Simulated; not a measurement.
# Si48C46N: results and run times by method

The system is a supercell of composition Si48C46N with a charge of +1 per cell. A run at the HSE06 level (95 atoms, 1×1×1 shifted k mesh) finished in 40 s, on one NVIDIA H100 GPU and 2 threads of an AMD EPYC 7R13 (Zen 3). Every run below took under a minute.

Cell: 95 atoms, edges of 9.234, 10.663 and 10.076 Å, angles of 90°, 10.44 Å³ per atom. Single points with forces, populations and analysis of states, run with an electronic-structure code. Settings: a 1×1×1 shifted k mesh; no spin polarisation; symmetry off.

| Method | Basis | Gap (eV) | Largest force (eV/Å) | Wall time | Hardware |
| --- | --- | --- | --- | --- | --- |
| LDA | PAW, 420 eV | 1.30 | 0.180 | 2.7 s | 1 × NVIDIA H100 + 4 threads, AMD EPYC 7R13 (Zen 3) |
| PBE | PAW, 420 eV | 1.34 | 0.078 | 2.8 s | 1 × NVIDIA H100 + 4 threads, AMD EPYC 7R13 (Zen 3) |
| r²SCAN | PAW, 500 eV | 1.56 | 0.186 | 5.0 s | 1 × NVIDIA H100 + 4 threads, AMD EPYC 7R13 (Zen 3) |
| HSE06 | PAW, 420 eV | 2.06 | 0.250 | 40 s | 1 × NVIDIA H100 + 2 threads, AMD EPYC 7R13 (Zen 3) |
| PBE0 | PAW, 420 eV | 2.78 | 0.265 | 23 s | 1 × NVIDIA H100 + 4 threads, AMD EPYC 7R13 (Zen 3) |

No ratio to PBE is drawn for r²SCAN, HSE06 or PBE0, because of different hardware or settings or a GPU on a shared host. From PBE to HSE06 the gap goes from 1.34 to 2.06 eV.

The HSE06 run was launched with `dft run in.yaml --threads 2 --pin off --max-ram 20900MiB --runs-dir r --events-out ev --progress --plain --backend cuda --devices 0, --max-vram 18GiB`.

Times are wall-clock times, each measured once on a host shared with other jobs, which makes it rough. Other jobs may have used the GPU too. The times of the program are those of a development build of December 2026. Gaps lie between the cell's highest filled and lowest empty level on the k mesh. Results belong to these settings; their convergence is not shown here.
